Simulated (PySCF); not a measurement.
# C6H13Cl: results and run times by method

C6H13Cl (SMILES CC(C)C(C)(C)Cl) has 20 atoms, and is taken here as neutral and with spin multiplicity 1. An NMR calculation at the BHandHLYP/pcSseg-1 level (191 basis functions) finished in 24 s in PySCF, on 1 thread of an Intel Xeon 6975P-C (Granite Rapids).

Neighbour distances: C–Cl 1.81 Å, C–C 1.53 to 1.54 Å, C–H 1.09 to 1.10 Å. NMR calculations, run with PySCF 2.14.0 (with in-house routines). Settings: pcSseg-1 (191 functions); density fitting. Each one ran with 1 thread of an Intel Xeon 6975P-C (Granite Rapids).
- BP86: 35 s; mean C shielding 142.2 ppm, mean H shielding 30.27 ppm, HOMO–LUMO gap 6.73 eV
- BHandHLYP: 24 s; mean C shielding 148.9 ppm, mean H shielding 30.55 ppm, HOMO–LUMO gap 11.39 eV

On like hardware and at like settings, BHandHLYP took about 0.69 times as long as BP86. A ratio under one can come from fewer iterations or a quieter host.

Each time is the wall time of a single run on a host shared with other jobs, which makes it rough. Results belong to these settings; their convergence is not shown here.
